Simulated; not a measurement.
# Timings for Ga8SbP7: PBEsol, HSE06 and more

The system is a periodic cell of composition Ga8SbP7. A run at the HSE06 level (64 atoms, 1×1×1 k mesh) finished in 9.4 min, on 8 threads of an AMD EPYC 7R43 (Zen 3). Every run below took under ten minutes.

Cell: 64 atoms, space group Cm, edges of 11.042, 11.038 and 11.042 Å, angles of 90°, 21.03 Å³ per atom. Single points, run with an electronic-structure code. Settings: no spin polarisation. Hardware for each run: 8 threads of an AMD EPYC 7R43 (Zen 3).

| Method | Basis | k mesh | Gap (eV) | Wall time | Notes |
| --- | --- | --- | --- | --- | --- |
| PBEsol | PAW, 420 eV | 2×2×2 | 0.98 | 50 s | also analysis of states |
| r²SCAN | PAW, 500 eV | 2×2×2 | 1.42 | 59 s |  |
| HSE06 | PAW, 420 eV | 1×1×1 | 1.83 | 9.4 min | also analysis of states |

No ratio to PBEsol is drawn for r²SCAN or HSE06, since the runs differ in settings.

The HSE06 run was launched with `dft run input.yaml --threads 8 --pin off --max-ram 40960MiB --backend cpu --events-out ev --progress --plain --runs-dir out`.

Each time is the wall time of a single run on a host shared with other jobs, which makes it rough. The program was a development build of December 2026, and later builds may differ in speed. Gaps are read on the k mesh, which can miss the band edges. Results belong to these settings; their convergence is not shown here.
